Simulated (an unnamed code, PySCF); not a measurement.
# Si2H4OF4: results and run times by method

Si2H4OF4 has 11 atoms, and is taken here as neutral and with spin multiplicity 1. A run at the CCSD(T)/def2-TZVPP level (295 basis functions) took 12 s in the unnamed code, on one NVIDIA H100 GPU and 4 threads of an AMD EPYC 7R13 (Zen 3).

Neighbour distances: Si–F 1.59 to 1.66 Å, Si–O 1.73 to 1.86 Å, Si–H 1.47 to 1.48 Å, O–H 0.96 Å. The geometry need not be a minimum. Single points, computed with the unnamed code.

| Method | Basis | Energy (hartree) | Correlation energy (hartree) | HOMO–LUMO gap (eV) | Wall time | Hardware | Notes |
| --- | --- | --- | --- | --- | --- | --- | --- |
| BLYP-D4 | def2-TZVPP (295 functions) | −1056.48555 | – | – | 2.4 s | 4 threads, AMD EPYC 7R13 (Zen 3) |  |
| PBE-D4 | def2-TZVPP (295 functions) | −1055.75920 | – | – | 2.2 s | 4 threads, AMD EPYC 7R13 (Zen 3) |  |
| B97M-V | def2-TZVPP (295 functions) | −1056.20861 | – | – | 9.0 s | 4 threads, AMD EPYC 7R13 (Zen 3) |  |
| r²SCAN-D4 | def2-TZVPP (295 functions) | −1056.27986 | – | – | 4.6 s | 4 threads, AMD EPYC 7R13 (Zen 3) |  |
| HF | STO-3G (47 functions) | −1039.61339 | – | – | 0.20 s | 4 threads, AMD EPYC 7R13 (Zen 3) |  |
| B3LYP-D4 | def2-TZVPP (295 functions) | −1056.57941 | – | – | 3.8 s | 4 threads, AMD EPYC 7R13 (Zen 3) |  |
| PBE0-D4 | def2-TZVPP (295 functions) | −1055.81991 | – | 9.43 | 4.4 s | 4 threads, AMD EPYC 7R13 (Zen 3) |  |
| ωB97M-V | def2-TZVPP (295 functions) | −1056.37084 | – | – | 9.5 s | 4 threads, AMD EPYC 7R13 (Zen 3) |  |
| PBE-QIDH | def2-TZVPP (295 functions) | −1055.60316 | – | – | 7.0 s | 4 threads, AMD EPYC 7R13 (Zen 3) | 15 frozen orbitals |
| MP2 | def2-QZVPP (545 functions) | −1055.03523 | −1.62988 | – | 8.0 s | 1 × NVIDIA H100 + 4 threads, AMD EPYC 7R13 (Zen 3) | 15 frozen orbitals |
| RPA@PBE | def2-TZVPP (295 functions) | −1055.55301 | −2.29010 | – | 6.5 s | 4 threads, AMD EPYC 7R13 (Zen 3) | 15 frozen orbitals |
| CCSD(T) | def2-TZVPP (295 functions) | −1054.92218 | −1.55936 | – | 12 s | 1 × NVIDIA H100 + 4 threads, AMD EPYC 7R13 (Zen 3) | 15 frozen orbitals |

At the same numerical settings on the same kind of machine, ωB97M-V/def2-TZVPP took about 4.3 times as long as PBE-D4/def2-TZVPP, PBE-QIDH/def2-TZVPP about 3.2 times and RPA@PBE/def2-TZVPP about 3.0 times. No ratio to PBE-D4/def2-TZVPP is drawn for MP2/def2-QZVPP or CCSD(T)/def2-TZVPP, since the runs differ in hardware or settings.

Neighbour distances: Si–F 1.59 to 1.66 Å, Si–O 1.73 to 1.86 Å, Si–H 1.47 to 1.48 Å, O–H 0.96 Å. Single points, run with PySCF 2.14.0. Settings: density fitting. Hardware for each run: 2 threads of an AMD EPYC 7R43 (Zen 3).

| Method | Basis | Energy (hartree) | Correlation energy (hartree) | HOMO–LUMO gap (eV) | Dipole (D) | Notes |
| --- | --- | --- | --- | --- | --- | --- |
| PBE-D4 | def2-TZVPP (295 functions) | −1055.75934 | – | 6.72 | 5.38 |  |
| r²SCAN-D4 | def2-TZVPP (295 functions) | −1056.27995 | – | 7.67 | 5.51 |  |
| ωB97M-V | def2-TZVPP (295 functions) | −1056.37093 | – | 13.42 | 5.60 |  |
| B2PLYP | def2-TZVPP (295 functions) | −1056.03422 | – | – | – | 15 frozen orbitals |
| MP2 | def2-TZVPP (295 functions) | −1054.85327 | −1.49076 | – | – | 15 frozen orbitals |
| CCSD(T) | def2-SVP (126 functions) | −1053.70385 | −1.17997 | – | – | 15 frozen orbitals |

Neighbour distances at the start: Si–F 1.58 to 1.66 Å, Si–O 1.73 to 1.81 Å, Si–H 1.47 Å, O–H 0.85 Å. Geometry optimisation, run with the unnamed code. Settings: def2-TZVP (253 functions). PBE0-D4 took 16 s on one NVIDIA H100 GPU and 4 threads of an AMD EPYC 7R13 (Zen 3). Result: energy −1055.81759 hartree, dipole 5.63 D.

The CCSD(T)/def2-TZVPP run was launched with `dft run in.yaml --threads 4 --pin off --events-out ev --progress --plain --max-ram 66560MiB --backend cuda --devices 0, --max-vram 37GiB`.

Times are wall-clock times, each measured once on a shared host, where other jobs can slow it. Other jobs may have used the GPU too. The times of the unnamed code are those of a development build of December 2026. Unless noted, its times include a search for a lower state from other starts. Results belong to these settings; their convergence is not shown here.
